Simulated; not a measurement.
# InSiNH2 at 2 levels of theory: results, times and hardware

InSiNH2 has 5 atoms, and is taken here as neutral and with spin multiplicity 1. A run at the r²SCAN-D4/def2-SVP level (68 basis functions) needed 0.52 s, on 2 threads of an Intel Xeon 6975P-C (Granite Rapids). Every run below took under ten seconds.

Neighbour distances: In–Si 3.07 Å, In–N 2.41 Å, Si–N 1.64 Å, N–H 1.01 Å. No bond of normal length joins InSiNH and H, which come within 2.25 Å. Single points, computed with an electronic-structure code. Each run used 2 threads of an Intel Xeon 6975P-C (Granite Rapids).

| Method | Basis | Energy (hartree) | HOMO–LUMO gap (eV) | Wall time | Notes |
| --- | --- | --- | --- | --- | --- |
| r²SCAN-D4 | def2-SVP (68 functions) | −535.43254 | 3.44 | 0.52 s | no search from other starts; core potential |
| HF | STO-3G (43 functions) | −6023.23694 | – | 0.20 s |  |

No ratio is drawn from the two times, since the runs differ in settings.

The r²SCAN-D4/def2-SVP run was launched with `dft run input.yaml --threads 2 --pin off --max-ram 4350MiB --events-out events.jsonl --progress --plain --runs-dir runs`.

Times are wall-clock times, each measured once on a host shared with other jobs, which makes it rough. The program was a development build of December 2026, and later builds may differ in speed. Unless noted, its times include a search for a lower state from other starts. The results hold for the settings shown, and need not be converged.
